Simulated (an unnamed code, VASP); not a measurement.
# ScSi23HO48: results and run times by method

The system is a supercell of composition ScSi23HO48 with a charge of −1 per cell. A run at the HSE06 level (73 atoms, 1×1×1 k mesh) took 3.0 min in the unnamed code, on 8 threads of an Arm Neoverse V1, building on an earlier run.

Cell: 73 atoms, edges of 10.042, 10.042 and 11.019 Å, angles of 90°, 90° and 120°, 13.18 Å³ per atom. Single points with forces, computed with the unnamed code. Settings: a 1×1×1 k mesh; spin-polarised; total moment held. Each one ran with 8 threads of an Arm Neoverse V1.

| Method | Basis | Gap (eV) | Largest force (eV/Å) | Net moment (μB) | Wall time | Notes |
| --- | --- | --- | --- | --- | --- | --- |
| PBE | PAW (an earlier set), 420 eV | 3.04 | 0.020 | 1.00 | 5.8 s | started from an earlier run |
| r²SCAN | PAW (an earlier set), 500 eV | 3.77 | 0.475 | 1.00 | 27 s |  |
| HSE06 | PAW (an earlier set), 420 eV | 4.83 | 0.571 | 1.00 | 3.0 min | started from an earlier run; also populations, field gradients and analysis of states |

No ratio to PBE is drawn for r²SCAN or HSE06, since the runs differ in settings. From PBE to HSE06 the gap goes from 3.04 to 4.83 eV.

The cell is the same as above. Single points with forces, stress and populations, run with VASP 6.6.1. Settings: a 1×1×1 k mesh; spin-polarised; total moment held.

| Method | Basis | Largest force (eV/Å) | Net moment (μB) | Hardware | Notes |
| --- | --- | --- | --- | --- | --- |
| PBE | PAW (H, O, Sc_sv, Si), 520 eV | 0.075 | 1.00 | 1 MPI rank, Intel Xeon |  |
| r²SCAN | PAW (H, O, Sc_sv, Si), 580 eV | 0.480 | 1.00 | 1 × NVIDIA H100 + 4 MPI ranks, AMD EPYC 7R13 (Zen 3) | also fields on a grid |

The HSE06 run was launched with `dft run input.yaml --threads 8 --pin off --max-ram 19783MiB --backend cpu --events-out ev --progress --plain --runs-dir out`.

Each time is the wall time of a single run on a shared host, where other jobs can slow it. The times of the unnamed code are those of a development build of December 2026. With spin, its times can include a search for a lower state. Gaps lie between the cell's highest filled and lowest empty level on the k mesh. The 1×1×1 mesh is coarse, and a denser one would cost more. Results belong to these settings; their convergence is not shown here.
